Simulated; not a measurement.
Timings for GeSiH4Cl2: r²SCAN, CCSD(T) and more

GeSiH4Cl2 (SMILES [SiH3][GeH]([Cl])[Cl]) has 8 atoms, and is taken here as neutral and with spin multiplicity 1. A run at the CCSD(T)/def2-SVP level (106 basis functions) finished in 8.4 s, on 2 threads of an Arm Neoverse V2.

Neighbour distances: Ge–Cl 2.18 Å, Ge–Si 2.39 Å, Ge–H 1.54 Å, Si–H 1.49 Å. Single points, computed with an electronic-structure code. Each run used 2 threads of an Arm Neoverse V2.

Method   Basis                       Energy (hartree)  Correlation energy (hartree)  Wall time  Notes
MP2      def2-TZVPP (230 functions)  −3286.51361       −0.75397                      6.6 s      24 frozen orbitals
CCSD(T)  def2-SVP (106 functions)    −3285.72505       −0.65268                      8.4 s      24 frozen orbitals

No ratio is drawn from the two times, since the runs differ in settings.

Another geometry was used too. Neighbour distances: Ge–Cl 2.14 Å, Ge–Si 2.39 Å, Ge–H 1.55 Å, Si–H 1.46 Å. Single point, run with an electronic-structure code. Settings: def2-SVP (106 functions); no search from other starts. r²SCAN-D4 took 2.5 s on 2 threads of an Arm Neoverse V2. Result: energy −3288.65228 hartree, HOMO–LUMO gap 5.97 eV.

The CCSD(T)/def2-SVP run was launched with:
    dft run input.yaml --threads 2 --pin off --max-ram 4350MiB --events-out events.jsonl --progress --plain --runs-dir runs

Times are wall-clock times, each measured once on a shared host, where other jobs can slow it. The program was a development build of December 2026, and later builds may differ in speed. Unless noted, its times include a search for a lower state from other starts. The results hold for the settings shown, and need not be converged.
